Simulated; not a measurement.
# Gd2RuAg: results and run times by method

The system is a crystal of composition Gd2RuAg. A relaxation of cell and atoms at the r²SCAN level (4 atoms, 12×12×12 k mesh) took 8.7 min, on 1 thread of an Arm Neoverse V1. Every run below took under ten minutes.

Starting cell: 4 atoms, space group Fm-3m, edges of 4.991 Å, angles of 60°, 21.98 Å³ per atom. Relaxations of cell and atoms, computed with an electronic-structure code. Further output: populations. Settings: a 12×12×12 k mesh; spin-polarised. Each run used 1 thread of an Arm Neoverse V1.

| Method | Basis | Relaxed volume (Å³/atom) | Gap (eV) | Net moment (μB) | Wall time |
| --- | --- | --- | --- | --- | --- |
| PBE | PAW, 420 eV | 22.25 | none | 14.13 | 4.4 min |
| r²SCAN | PAW, 500 eV | 21.94 | none | 14.39 | 8.7 min |

No cost ratio is given, since the runs differ in settings.

The r²SCAN run was launched with `dft run input.yaml --threads 1 --pin off --max-ram 2560MiB --backend cpu --events-out ev --progress --plain --runs-dir out`.

Each time is the wall time of a single run on a shared host, where other jobs can slow it. The program was a development build of December 2026, and later builds may differ in speed. With spin, its times can include a search for a lower state. Some runs may not have reached the lowest state. The results hold for the settings shown, and need not be converged.
